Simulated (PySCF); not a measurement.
# The cost of calculations on PbH2

PbH2 has 3 atoms, and is taken here as neutral and with spin multiplicity 1. A run at the B3LYP level (36 basis functions) needed 0.50 s in PySCF, on 2 threads of an Arm Neoverse V1, building on an earlier run. Every run below took under ten seconds.

Neighbour distances: Pb–H 1.88 Å. Single points with forces, computed with PySCF 2.14.0. Settings: Pb def2-SVP with ECP60, H def2-SVP (36 functions); density fitting; started from an earlier run. Hardware for each run: 2 threads of an Arm Neoverse V1.

| Method | Energy (hartree) | HOMO–LUMO gap (eV) | Dipole (D) | Wall time |
| --- | --- | --- | --- | --- |
| TPSS | −193.96896 | 2.37 | 1.61 | 0.80 s |
| r²SCAN | −194.10510 | 2.58 | 1.48 | 0.80 s |
| B3LYP | −194.09443 | 3.42 | 1.51 | 0.50 s |
| TPSSh | −193.96524 | 3.05 | 1.62 | 0.70 s |

No ratio to TPSS is drawn for B3LYP or TPSSh, because of a start from an earlier run.

The B3LYP run was launched with `OMP_NUM_THREADS=2 python run.py`.

Each time is the wall time of a single run on a host shared with other jobs, which makes it rough. The results hold for the settings shown, and need not be converged.
